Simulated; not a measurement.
# C6H8NO: results and run times by method

C6H8NO (SMILES c1c[n+]2c(o1)CCC2) has 16 atoms, and is taken here with a charge of +1 and with spin multiplicity 1. A run at the CCSD(T)/def2-SVP level (152 basis functions) needed 67 s, on 2 threads of an Intel Xeon at 2.7 GHz. Every run below took under five minutes.

Neighbour distances: C–O 1.32 to 1.38 Å, C–N 1.33 to 1.48 Å, C–C 1.37 to 1.56 Å, C–H 1.09 to 1.11 Å. Single points, run with an electronic-structure code. Each one ran with 2 threads of an Intel Xeon at 2.7 GHz.
- MP2 (def2-TZVPP, 360 functions; 8 frozen orbitals): 21 s; energy −362.45896 hartree, correlation energy −1.38454 hartree
- CCSD(T) (def2-SVP, 152 functions; 8 frozen orbitals): 67 s; energy −361.90328 hartree, correlation energy −1.23419 hartree

No ratio is drawn from the two times, since the runs differ in settings.

Another geometry was used too. Neighbour distances: C–O 1.30 to 1.35 Å, C–N 1.32 to 1.44 Å, C–C 1.36 to 1.55 Å, C–H 1.07 to 1.09 Å. Single point, run with an electronic-structure code. Settings: def2-SVP (152 functions); no search from other starts. r²SCAN-D4 took 2.9 s on 2 threads of an Intel Xeon at 2.7 GHz. Result: energy −362.70171 hartree.

The CCSD(T)/def2-SVP run was launched with `dft run input.yaml --threads 2 --pin off --max-ram 5220MiB --events-out events.jsonl --progress --plain --runs-dir runs`.

Times are wall-clock times, each measured once on a shared host, where other jobs can slow it. The program was a development build of December 2026, and later builds may differ in speed. Unless noted, its times include a search for a lower state from other starts. Results belong to these settings; their convergence is not shown here.
